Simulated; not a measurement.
# Timings for ZrN2H6O2: r²SCAN, PBE0 and more

ZrN2H6O2 has 11 atoms, and is taken here as neutral and with spin multiplicity 1. A geometry optimisation at the PBE0-D4/def2-TZVP level (200 basis functions) needed 62 s, on 4 threads of an Arm Neoverse V1. Every run below took under five minutes.

Neighbour distances include: Zr–O 1.90 Å, Zr–N 2.04 Å, Zr–H 2.56 Å, O–H 0.97 Å. Single points, run with an electronic-structure code. Each one ran with 2 threads of an Arm Neoverse V2.
- r²SCAN-D4 (def2-SVP, 117 functions; no search from other starts; core potential): 3.0 s; energy −310.48729 hartree, HOMO–LUMO gap 5.18 eV
- HF (STO-3G, 53 functions): 0.44 s; energy −3762.09615 hartree

No cost ratio is given, since the runs differ in settings.

Neighbour distances at the start include: Zr–O 1.90 Å, Zr–N 2.04 Å, Zr–H 2.52 to 2.54 Å, O–H 0.97 Å. Geometry optimisation, run with an electronic-structure code. Settings: def2-TZVP (200 functions); core potential. PBE0-D4 took 62 s on 4 threads of an Arm Neoverse V1. Result: energy −310.64837 hartree, dipole 0.39 D.

The PBE0-D4/def2-TZVP run was launched with `dft run in.yaml --threads 4 --pin off --events-out ev --progress --plain --max-ram 10444MiB`.

Each time is the wall time of a single run on a host shared with other jobs, which makes it rough. The program was a development build of December 2026, and later builds may differ in speed. Unless noted, its times include a search for a lower state from other starts. Results belong to these settings; their convergence is not shown here.
